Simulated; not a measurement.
# The cost of calculations on AsSe2

AsSe2 has 3 atoms, and is taken here with a charge of −1 and with spin multiplicity 1. A run at the PBE0-D4/def2-TZVPD level (168 basis functions) needed 3.3 s, on 4 threads of an Arm Neoverse V1, building on an earlier run. Every run below took under ten seconds.

Neighbour distances: Se–Se 2.38 Å, As–Se 2.34 Å. Single points, computed with an electronic-structure code. Settings: def2-TZVPD (168 functions); no search from other starts; started from an earlier run. Each one ran with 4 threads of an Arm Neoverse V1.

| Method | Energy (hartree) | HOMO–LUMO gap (eV) | Wall time |
| --- | --- | --- | --- |
| PBE-D4 | −7038.02403 | 0.34 | 1.6 s |
| r²SCAN-D4 | −7039.03564 | 0.63 | 3.5 s |
| PBE0-D4 | −7038.23496 | 2.02 | 3.3 s |

No ratio to PBE-D4 is drawn for r²SCAN-D4 or PBE0-D4, because of a start from an earlier run. The highest filled level lies above zero in at least one run, where the extra charge is then held only by the finite basis.

The PBE0-D4 run was launched with `dft run in.yaml --threads 4 --pin off --events-out ev --progress --plain --max-ram 3916MiB`.

Times are wall-clock times, each measured once on a shared host, where other jobs can slow it. The times of the program are those of a development build of December 2026. The results hold for the settings shown, and need not be converged.
